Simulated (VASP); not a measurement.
# What PBE and r²SCAN cost for CaO

The system is a periodic cell of composition CaO. A run at the r²SCAN level (2 atoms, 4×4×4 k mesh) needed 72 s in VASP, with 1 MPI rank on an Intel Xeon Platinum 8259CL (Cascade Lake). Every run below took under five minutes.

Cell: 2 atoms, edges of 3.401 Å, angles of 60°, 13.91 Å³ per atom. Single points with forces and stress, run with VASP 6.6.1. Settings: a 4×4×4 k mesh; no spin polarisation.
- PBE (plane waves to 600 eV with PAW (Ca_sv, O); also fields on a grid): 6.0 s with 1 MPI rank on an AMD EPYC (Zen 5); gap 3.63 eV, pressure 1.9 GPa, largest force 0.060 eV/Å
- r²SCAN (plane waves to 660 eV with PAW (Ca_sv, O)): 72 s with 1 MPI rank on an Intel Xeon Platinum 8259CL (Cascade Lake); gap 4.19 eV, pressure −0.2 GPa, largest force 0.069 eV/Å

No cost ratio is given, since the runs differ in hardware and settings. The time of r²SCAN includes a first step with PBE, which took 15 s.

Each step of the r²SCAN run was launched with `mpirun -np 1 vasp_std > vasp.out`.

Each time is the wall time of a single run on a shared host, where other jobs can slow it. Gaps are read on the k mesh, which can miss the band edges. Results belong to these settings; their convergence is not shown here.
